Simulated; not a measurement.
Timings for BGePH2: r²SCAN, CCSD(T) and more

BGePH2 (SMILES [BH]1[P]=[GeH]1) has 5 atoms, and is taken here as neutral and with spin multiplicity 1. A run at the CCSD(T)/def2-TZVPP level (149 basis functions) finished in 20 s, on 2 threads of an Arm Neoverse V1. Every run below took under a minute.

Neighbour distances include: Ge–P 2.41 Å, B–Ge 2.20 Å, B–P 1.71 Å, Ge–H 1.61 Å. Single points, computed with an electronic-structure code. Each one ran with 2 threads of an Arm Neoverse V1.

Method     Basis                    Energy (hartree)  Wall time  Notes
r²SCAN-D4  def2-SVP (74 functions)  −2443.92723       1.2 s      no search from other starts
HF         STO-3G (34 functions)    −2414.09429       0.14 s

No ratio is drawn from the two times, since the runs differ in settings.

Another geometry was used too. Neighbour distances include: Ge–P 2.41 Å, B–Ge 2.12 Å, B–P 1.72 Å, Ge–H 1.57 Å. Single point, computed with an electronic-structure code. Settings: def2-TZVPP (149 functions). CCSD(T) (15 frozen orbitals) took 20 s on 2 threads of an Arm Neoverse V1. Result: energy −2442.45203 hartree, correlation energy −0.54059 hartree.

The CCSD(T)/def2-TZVPP run was launched with:
    dft run input.yaml --threads 2 --pin off --max-ram 4350MiB --events-out events.jsonl --progress --plain --runs-dir runs

Each time is the wall time of a single run on a shared host, where other jobs can slow it. The times of the program are those of a development build of December 2026. Unless noted, its times include a search for a lower state from other starts. The results hold for the settings shown, and need not be converged.
